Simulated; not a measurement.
The cost of calculations on Pd3H3

Pd3H3 has 6 atoms, and is taken here with a charge of +1 and with spin multiplicity 3, which need not be its ground state. A run at the RPA@PBE/def2-TZVP level (138 basis functions) needed 7.5 s, on 4 threads of an Arm Neoverse V2, building on an earlier run.

Neighbour distances: Pd–Pd 2.65 to 2.73 Å, Pd–H 1.68 to 1.82 Å. Single points, run with an electronic-structure code. Settings: unrestricted; no search from other starts. Each one ran with 4 threads of an Arm Neoverse V2.

Method     Basis                      Energy (hartree)  Correlation energy (hartree)  Wall time  Notes
BLYP-D4    def2-TZVP (138 functions)  −385.19070        –                             4.8 s      core potential; started from an earlier run
PBE-D4     def2-TZVP (138 functions)  −385.33155        –                             4.1 s      core potential; started from an earlier run
B97M-V     def2-TZVP (138 functions)  −385.21669        –                             16 s       core potential; started from an earlier run
r²SCAN-D4  def2-TZVP (138 functions)  −385.39668        –                             9.5 s      core potential; started from an earlier run
HF         STO-3G (84 functions)      −14669.59599      –                             15 s
B3LYP-D4   def2-TZVP (138 functions)  −385.39141        –                             6.5 s      core potential; started from an earlier run
HSE06-D4   def2-TZVP (138 functions)  −385.21327        –                             6.0 s      core potential; started from an earlier run
PBE0-D4    def2-TZVP (138 functions)  −385.21591        –                             5.5 s      core potential; started from an earlier run
RPA@PBE    def2-TZVP (138 functions)  −384.51636        −2.08856                      7.5 s      no frozen orbitals; core potential; started from an earlier run

No ratio to PBE-D4/def2-TZVP is drawn for the higher levels, because of a start from an earlier run. ⟨S²⟩ of the unrestricted determinant reaches 4.87, against 2.00 for a pure spin state.

The RPA@PBE/def2-TZVP run was launched with:
    dft run in.yaml --threads 4 --pin off --events-out ev --progress --plain --max-ram 3916MiB

Each time is the wall time of a single run on a shared host, where other jobs can slow it. The program was a development build of December 2026, and later builds may differ in speed. Results belong to these settings; their convergence is not shown here.
